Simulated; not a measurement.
# The cost of calculations on C3H9Cl3OSiSn

C3H9Cl3OSiSn has 18 atoms, and is taken here with a charge of −1 and with spin multiplicity 2. A run at the PBE0-D4/def2-TZVP level (376 basis functions) took 29 s, on 4 threads of an Arm Neoverse V2. Every run below took under a minute.

Neighbour distances include: Sn–Cl 2.33 to 2.34 Å, Sn–O 1.94 Å, Si–O 1.70 Å, Si–C 1.87 Å. Single points, run with an electronic-structure code. Settings: def2-TZVP (376 functions); unrestricted; no search from other starts; core potential. Hardware for each run: 4 threads of an Arm Neoverse V2.

| Method | Energy (hartree) | Wall time | Notes |
| --- | --- | --- | --- |
| PBE-D4 | −2078.84210 | 14 s | started from an earlier run |
| HF | −2074.88032 | 24 s | started from an earlier run |
| PBE0-D4 | −2079.00834 | 29 s |  |

No ratio to PBE-D4 is drawn for PBE0-D4, since the runs differ in settings. The highest filled level lies above zero in at least one run, where the extra charge is then held only by the finite basis.

The PBE0-D4 run was launched with `dft run in.yaml --threads 4 --pin off --events-out ev --progress --plain --max-ram 6963MiB`.

Each time is the wall time of a single run on a host shared with other jobs, which makes it rough. The program was a development build of December 2026, and later builds may differ in speed. The results hold for the settings shown, and need not be converged.
